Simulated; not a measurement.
# C2H8AlClSi at 8 levels of theory: results, times and hardware

C2H8AlClSi has 13 atoms, and is taken here as neutral and with spin multiplicity 1. A run at the CCSD(T)/def2-TZVPP level (300 basis functions) took 3.5 min, on 4 threads of an Arm Neoverse V2.

Neighbour distances include: Si–Cl 2.15 Å, Al–Cl 2.56 Å, Al–Si 2.88 Å, Si–C 1.83 Å. Single points, computed with an electronic-structure code. Hardware for each run: 4 threads of an Arm Neoverse V2.

| Method | Basis | Energy (hartree) | Correlation energy (hartree) | HOMO–LUMO gap (eV) | Dipole (D) | Wall time | Notes |
| --- | --- | --- | --- | --- | --- | --- | --- |
| PBE-D4 | def2-TZVPP (300 functions) | −1072.66595 | – | 4.66 | 2.32 | 3.1 s | also forces |
| r²SCAN-D4 | def2-TZVPP (300 functions) | −1073.12202 | – | 5.25 | 2.39 | 6.5 s | also forces |
| B3LYP-D4 | def2-TZVPP (300 functions) | −1073.33930 | – | 6.26 | 2.40 | 6.5 s | also forces |
| PBE0-D4 | def2-TZVPP (300 functions) | −1072.77462 | – | 6.66 | – | 4.0 s |  |
| ωB97X-V | def2-TZVPP (300 functions) | −1073.08212 | – | 10.92 | – | 10 s |  |
| B2PLYP | def2-TZVPP (300 functions) | −1072.80392 | – | – | – | 7.0 s | 17 frozen orbitals |
| MP2 | def2-QZVPP (564 functions) | −1071.69409 | −0.81121 | – | – | 28 s | 17 frozen orbitals |
| CCSD(T) | def2-TZVPP (300 functions) | −1071.70362 | −0.85350 | – | – | 3.5 min | 17 frozen orbitals |

With matching settings and hardware, r²SCAN-D4/def2-TZVPP took about 2.1 times as long as PBE-D4/def2-TZVPP, and B3LYP-D4/def2-TZVPP about 2.1 times. No ratio to PBE-D4/def2-TZVPP is drawn for the other higher levels, since the runs differ in settings.

The CCSD(T)/def2-TZVPP run was launched with `dft run in.yaml --threads 4 --pin off --events-out ev --progress --plain --max-ram 10444MiB`.

Times are wall-clock times, each measured once on a host shared with other jobs, which makes it rough. The times of the program are those of a development build of December 2026. Unless noted, its times include a search for a lower state from other starts. The results hold for the settings shown, and need not be converged.
